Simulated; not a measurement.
# The cost of calculations on Ca2MoFeO6

The system is a crystal of composition Ca2MoFeO6. A run at the r²SCAN+U level (20 atoms, 5×4×3 k mesh) needed 14 s, on 6 threads of an Intel Xeon 6975P-C (Granite Rapids). Every run below took under five minutes.

Cell: 20 atoms, space group P2_1/c, edges of 5.415, 5.522 and 9.416 Å, angles of 90°, 125.1° and 90°, 11.52 Å³ per atom. Single points with forces and stress, computed with an electronic-structure code.

| Method | Basis | k mesh | Gap (eV) | Pressure (GPa) | Largest force (eV/Å) | Net moment (μB) | Wall time | Hardware | Notes |
| --- | --- | --- | --- | --- | --- | --- | --- | --- | --- |
| PBE+U | PAW, 420 eV | 4×4×4 | none | 6.0 | 0.377 | 10.44 | 2.7 min | 4 threads, Arm Neoverse V1 | U = 5.3 eV on Fe, 4.38 eV on Mo; spin-polarised; also populations |
| r²SCAN+U | PAW (an earlier set), 500 eV | 5×4×3 | 1.57 | −7.9 | 0.757 | – | 14 s | 6 threads, Intel Xeon 6975P-C (Granite Rapids) | U = 3.1 eV on Fe; no spin polarisation |

No ratio is drawn from the two times, since the runs differ in hardware and settings.

The r²SCAN+U run was launched with `dft run input.yaml --threads 6 --pin off --max-ram 14336MiB --backend cpu --events-out ev --progress --plain --runs-dir out`.

Times are wall-clock times, each measured once on a shared host, where other jobs can slow it. The times of the program are those of a development build of December 2026. Gaps are read on the k mesh, which can miss the band edges. Some runs may not have reached the lowest state. The results hold for the settings shown, and need not be converged.
